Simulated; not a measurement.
# The cost of calculations on Ge3F8

Ge3F8 has 11 atoms, and is taken here as neutral and with spin multiplicity 1. A run at the RPA@PBE/def2-SVP level (208 basis functions) took 10 s, on 4 threads of an Arm Neoverse V1, building on an earlier run. Every run below took under five minutes.

Neighbour distances: Ge–Ge 2.46 Å, Ge–F 1.74 to 1.75 Å. Single points, computed with an electronic-structure code. Settings: no search from other starts; started from an earlier run. Each run used 4 threads of an Arm Neoverse V1.

| Method | Basis | Energy (hartree) | Correlation energy (hartree) | HOMO–LUMO gap (eV) | Wall time | Notes |
| --- | --- | --- | --- | --- | --- | --- |
| PBE-D4 | def2-SVP (208 functions) | −7026.99307 | – | 4.57 | 3.0 s |  |
| r²SCAN-D4 | def2-TZVP (392 functions) | −7030.12999 | – | 5.18 | 13 s |  |
| HF | def2-TZVP (392 functions) | −7022.31483 | – | 13.72 | 21 s |  |
| PBE0-D4 | def2-SVP (208 functions) | −7027.12753 | – | 6.91 | 6.5 s |  |
| B2PLYP | def2-TZVP (392 functions) | −7028.96306 | – | – | 1.8 min | 35 frozen orbitals; also forces |
| MP2 | def2-SVP (208 functions) | −7022.61963 | −2.14752 | – | 8.0 s | 35 frozen orbitals |
| RPA@PBE | def2-SVP (208 functions) | −7023.35232 | −3.06158 | – | 10 s | 35 frozen orbitals |

No ratio to PBE-D4/def2-SVP is drawn for the higher levels, because of different settings or a start from an earlier run.

The RPA@PBE/def2-SVP run was launched with `dft run in.yaml --threads 4 --pin off --events-out ev --progress --plain --max-ram 6963MiB`.

Times are wall-clock times, each measured once on a host shared with other jobs, which makes it rough. The program was a development build of December 2026, and later builds may differ in speed. Results belong to these settings; their convergence is not shown here.
